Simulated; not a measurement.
# The cost of calculations on BeTi3

The system is a crystal of composition BeTi3. A relaxation of cell and atoms at the r²SCAN level (8 atoms, 12×12×8 k mesh) needed 3.5 min, on 1 thread of a virtual AMD Turin (Zen 5).

Starting cell: 8 atoms, space group P6_3/mmc, edges of 5.551, 5.551 and 4.486 Å, angles of 90°, 90° and 120°, 14.96 Å³ per atom. Relaxations of cell and atoms, computed with an electronic-structure code. Settings: a 12×12×8 k mesh; no spin polarisation.

| Method | Basis | Relaxed volume (Å³/atom) | Gap (eV) | Wall time | Hardware |
| --- | --- | --- | --- | --- | --- |
| PBE | PAW, 420 eV | 14.98 | none | 66 s | 1 thread, Intel Xeon 6975P-C (Granite Rapids) |
| r²SCAN | PAW, 500 eV | 14.88 | none | 3.5 min | 1 thread, virtual AMD Turin (Zen 5) |

No cost ratio is given, since the runs differ in hardware and settings.

The r²SCAN run was launched with `dft run input.yaml --threads 1 --pin off --max-ram 3072MiB --backend cpu --events-out ev --progress --plain --runs-dir out`.

Times are wall-clock times, each measured once on a host shared with other jobs, which makes it rough. The times of the program are those of a development build of December 2026. The results hold for the settings shown, and need not be converged.
